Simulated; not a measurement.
# How long does r²SCAN take for Ga2BHF?

Ga2BHF has 5 atoms, and is taken here with a charge of +1 and with spin multiplicity 1. A run at the r²SCAN-D4/def2-SVP level (97 basis functions) needed 0.89 s, on 2 threads of an Intel Xeon 6975P-C (Granite Rapids). Every run below took under ten seconds.

Neighbour distances: Ga–F 2.15 to 2.18 Å, Ga–B 2.21 Å, B–H 1.17 Å. Single points, computed with an electronic-structure code. Each run used 2 threads of an Intel Xeon 6975P-C (Granite Rapids).

| Method | Basis | Energy (hartree) | HOMO–LUMO gap (eV) | Wall time | Notes |
| --- | --- | --- | --- | --- | --- |
| r²SCAN-D4 | def2-SVP (97 functions) | −3974.00794 | 1.54 | 0.89 s | no search from other starts |
| HF | STO-3G (47 functions) | −3924.32226 | – | 2.0 s |  |

No cost ratio is given, since the runs differ in settings.

The r²SCAN-D4/def2-SVP run was launched with `dft run input.yaml --threads 2 --pin off --max-ram 4350MiB --events-out events.jsonl --progress --plain --runs-dir runs`.

Times are wall-clock times, each measured once on a shared host, where other jobs can slow it. The program was a development build of December 2026, and later builds may differ in speed. Unless noted, its times include a search for a lower state from other starts. Results belong to these settings; their convergence is not shown here.
